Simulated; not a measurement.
# The cost of calculations on C2HB

C2HB (SMILES [B+]=C=[CH]) has 4 atoms, and is taken here with a charge of +1 and with spin multiplicity 2. A run at the CCSD(T)/def2-TZVPP level (107 basis functions) took 27 s, on 1 thread of an Intel Xeon at 2.5 GHz (Skylake/Cascade Lake). Every run below took under a minute.

Neighbour distances: C–C 1.23 Å, B–C 1.42 Å, C–H 1.09 Å. Single points, run with an electronic-structure code. Settings: unrestricted. Each one ran with 1 thread of an Intel Xeon at 2.5 GHz (Skylake/Cascade Lake).

| Method | Basis | Energy (hartree) | Correlation energy (hartree) | Wall time | Notes |
| --- | --- | --- | --- | --- | --- |
| PBE0 | def2-TZVPD (120 functions) | −101.04342 | – | 33 s | also forces |
| CCSD(T) | def2-TZVPP (107 functions) | −100.93883 | −0.35563 | 27 s | 3 frozen orbitals |

No cost ratio is given, since the runs differ in settings. ⟨S²⟩ of the unrestricted determinant reaches 1.24, against 0.75 for a pure spin state. The T1 diagnostic reaches 0.071, so coupled cluster is less dependable here than usual.

Another geometry was used too. Neighbour distances: C–C 1.23 Å, B–C 1.42 Å, C–H 1.07 Å. Single point, computed with an electronic-structure code. Settings: def2-SVP (47 functions); unrestricted; no search from other starts. r²SCAN-D4 took 3.4 s on 1 thread of an Intel Xeon at 2.5 GHz (Skylake/Cascade Lake). Result: energy −101.00453 hartree.

The CCSD(T)/def2-TZVPP run was launched with `dft run input.yaml --threads 1 --pin off --max-ram 2610MiB --events-out events.jsonl --progress --plain --runs-dir runs`.

Times are wall-clock times, each measured once on a host shared with other jobs, which makes it rough. The times of the program are those of a development build of December 2026. Unless noted, its times include a search for a lower state from other starts. Results belong to these settings; their convergence is not shown here.
